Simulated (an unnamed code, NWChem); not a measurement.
# CH4BFSe at 6 levels of theory: results, times and hardware

CH4BFSe (SMILES C[Se]BF) has 8 atoms, and is taken here as neutral and with spin multiplicity 1. A run at the CCSD/def2-SVP level (94 basis functions) finished in 66 s in the unnamed code, on 1 thread of an Intel Xeon Platinum 8375C (Ice Lake).

Neighbour distances include: C–Se 1.95 Å, B–Se 1.92 Å, B–F 1.32 Å, C–H 1.09 Å. Single points with forces, run with the unnamed code. Each run used 1 thread of an Intel Xeon Platinum 8375C (Ice Lake).

| Method | Basis | Energy (hartree) | Correlation energy (hartree) | HOMO–LUMO gap (eV) | Dipole (D) | Wall time | Notes |
| --- | --- | --- | --- | --- | --- | --- | --- |
| HF | def2-SVP (94 functions) | −2563.81003 | – | 12.80 | 2.39 | 5.4 s |  |
| B3LYP | 6-31G* (88 functions) | −2566.57421 | – | 6.46 | 2.04 | 12 s |  |
| PBE0 | def2-SVP (94 functions) | −2565.94600 | – | 6.73 | 2.10 | 9.9 s |  |
| MP2 | aug-cc-pVDZ (141 functions) | −2564.80530 | −0.58435 | – | – | 32 s | 12 frozen orbitals |
| CCSD | def2-SVP (94 functions) | −2564.48746 | −0.67743 | – | – | 66 s | 12 frozen orbitals |

On like hardware and at like settings, PBE0/def2-SVP took about 1.8 times as long as HF/def2-SVP. No ratio to HF/def2-SVP is drawn for B3LYP/6-31G*, MP2/aug-cc-pVDZ or CCSD/def2-SVP, since the runs differ in settings.

The geometry is the same as above. Single points with forces, run with NWChem 7.3.0.

| Method | Basis | Energy (hartree) | HOMO–LUMO gap (eV) | Dipole (D) | Notes |
| --- | --- | --- | --- | --- | --- |
| TPSS | 6-311G** | −2566.79306 | – | – |  |
| B3LYP | 6-31G* (88 functions) | −2566.57421 | 6.46 | 2.04 | Cartesian functions |

The CCSD/def2-SVP run was launched with `dft run molecule.yaml --threads 1 --pin off --max-ram 2610MiB --events-out events.jsonl --progress --plain --runs-dir runs`.

Times are wall-clock times, each measured once on a host shared with other jobs, which makes it rough. The unnamed code was a development build of December 2026, and later builds may differ in speed. Unless noted, its times include a search for a lower state from other starts. Results belong to these settings; their convergence is not shown here.
